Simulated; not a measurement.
C3H6BeLi at 2 levels of theory: results, times and hardware

C3H6BeLi has 11 atoms, and is taken here as neutral and with spin multiplicity 2. A run at the CCSD(T)/def2-SVP level (90 basis functions) took 25 s, on 2 threads of an Arm Neoverse V1.

Neighbour distances include: C–C 1.39 to 1.52 Å, Be–C 1.68 Å, Li–C 2.12 to 2.15 Å, Li–Be 2.60 Å. Single points, run with an electronic-structure code. Settings: unrestricted. Hardware for each run: 2 threads of an Arm Neoverse V1.

Method   Basis                       Energy (hartree)  Correlation energy (hartree)  Wall time  Notes
MP2      def2-TZVPP (215 functions)  −139.78447        −0.61648                      16 s       3 frozen orbitals
CCSD(T)  def2-SVP (90 functions)     −139.53764        −0.52165                      25 s       3 frozen orbitals

No ratio is drawn from the two times, since the runs differ in settings.

The CCSD(T)/def2-SVP run was launched with:
    dft run input.yaml --threads 2 --pin off --max-ram 4350MiB --events-out events.jsonl --progress --plain --runs-dir runs

Each time is the wall time of a single run on a host shared with other jobs, which makes it rough. The times of the program are those of a development build of December 2026. Unless noted, its times include a search for a lower state from other starts. The results hold for the settings shown, and need not be converged.
